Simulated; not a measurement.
# The cost of calculations on HfAlH3O3I4

HfAlH3O3I4 has 12 atoms, and is taken here as neutral and with spin multiplicity 1. A run at the CCSD(T)/def2-TZVPP level took 94 s, on one NVIDIA H100 GPU and 4 threads of an AMD EPYC 7R13 (Zen 3). Every run below took under five minutes.

Neighbour distances include: Hf–I 2.69 to 3.00 Å, Hf–Al 3.52 Å, Hf–O 2.12 Å, Al–I 2.65 Å. Single points, computed with an electronic-structure code. Settings: def2-TZVPP; core potential. Hardware for each run: one NVIDIA H100 GPU and 4 threads of an AMD EPYC 7R13 (Zen 3).

| Method | Energy (hartree) | Dipole (D) | Wall time | Notes |
| --- | --- | --- | --- | --- |
| LDA | −1704.97562 | 1.37 | 3.8 s | also forces |
| PBE-D4 | −1709.00472 | 1.35 | 4.9 s | also forces |
| B97M-V | −1709.21127 | 1.40 | 5.7 s | also forces |
| r²SCAN-D4 | −1709.76328 | 1.49 | 4.4 s | also forces |
| B3LYP-D4 | −1709.83570 | 1.45 | 4.1 s | also forces |
| PBE0-D4 | −1709.09792 | 1.47 | 5.4 s | also forces |
| ωB97M-V | −1709.17668 | 1.66 | 6.3 s | also forces |
| PBE-QIDH | −1708.29370 | – | 5.5 s |  |
| MP2 | −1706.14997 | – | 5.7 s |  |
| CCSD(T) | −1706.10503 | – | 94 s |  |

No ratio to PBE-D4 is drawn for the higher levels, because of different settings or a GPU on a shared host.

Times are wall-clock times, each measured once on a shared host, where other jobs can slow it. Other jobs may have used the GPU too. The times of the program are those of a development build of December 2026. Unless noted, its times include a search for a lower state from other starts. The results hold for the settings shown, and need not be converged.
